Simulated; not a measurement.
# The cost of calculations on InBSiF

InBSiF (SMILES [F][In]1[B]=[Si]1) has 4 atoms, and is taken here as neutral and with spin multiplicity 2. A run at the r²SCAN-D4/def2-SVP level (72 basis functions) needed 2.8 s, on 1 thread of an Intel Xeon 6975P-C (Granite Rapids).

Neighbour distances: In–Si 3.08 Å, In–F 2.12 Å, In–B 2.67 Å, B–Si 1.83 Å. Single points, computed with an electronic-structure code. Settings: unrestricted. Each run used 1 thread of an Intel Xeon 6975P-C (Granite Rapids).
- r²SCAN-D4 (def2-SVP, 72 functions; no search from other starts; core potential): 2.8 s; energy −603.97957 hartree
- HF (STO-3G, 46 functions): 6.3 s; energy −6090.62791 hartree

No ratio is drawn from the two times, since the runs differ in settings. ⟨S²⟩ of the unrestricted determinant reaches 1.84, against 0.75 for a pure spin state.

The r²SCAN-D4/def2-SVP run was launched with `dft run input.yaml --threads 1 --pin off --max-ram 2610MiB --events-out events.jsonl --progress --plain --runs-dir runs`.

Times are wall-clock times, each measured once on a host shared with other jobs, which makes it rough. The times of the program are those of a development build of December 2026. Unless noted, its times include a search for a lower state from other starts. Results belong to these settings; their convergence is not shown here.
